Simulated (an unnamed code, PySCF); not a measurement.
# C3H11GeN at 4 levels of theory: results, times and hardware

C3H11GeN (SMILES C[CH](C)[GeH2][NH2]) has 16 atoms, and is taken here as neutral and with spin multiplicity 1. A run at the CCSD(T)/def2-SVP level (143 basis functions) took 32 s in the unnamed code, on 4 threads of an Arm Neoverse V1.

Neighbour distances include: Ge–N 1.84 Å, Ge–C 1.98 Å, C–C 1.52 Å, Ge–H 1.54 Å. Single points, computed with the unnamed code. Each run used 4 threads of an Arm Neoverse V1.
- MP2 (def2-TZVPP, 326 functions; 13 frozen orbitals): 8.7 s; energy −2250.92060 hartree, correlation energy −1.01869 hartree
- CCSD(T) (def2-SVP, 143 functions; 13 frozen orbitals): 32 s; energy −2250.37339 hartree, correlation energy −0.93339 hartree

No cost ratio is given, since the runs differ in settings.

Another geometry was used too. Neighbour distances include: Ge–N 1.82 Å, Ge–C 2.01 Å, C–C 1.52 Å, Ge–H 1.51 Å. TDDFT calculation with polarisability, computed with PySCF 2.14.0 (with in-house routines). Settings: def2-SVPD (206 functions); density fitting; PBE0 (6 singlets and 2 triplets). Result: lowest singlet excitation 5.93 eV, HOMO–LUMO gap 7.23 eV.

Neighbour distances include: Ge–N 1.82 Å, Ge–C 2.01 Å, C–C 1.52 Å, Ge–H 1.51 Å. Single point, computed with the unnamed code. Settings: def2-SVP (143 functions); no search from other starts. r²SCAN-D4 took 2.0 s on 4 threads of an Arm Neoverse V1. Result: energy −2252.19474 hartree.

The CCSD(T)/def2-SVP run was launched with `dft run input.yaml --threads 4 --pin off --max-ram 7830MiB --events-out events.jsonl --progress --plain --runs-dir runs`.

Each time is the wall time of a single run on a host shared with other jobs, which makes it rough. The unnamed code was a development build of December 2026, and later builds may differ in speed. Unless noted, its times include a search for a lower state from other starts. Results belong to these settings; their convergence is not shown here.
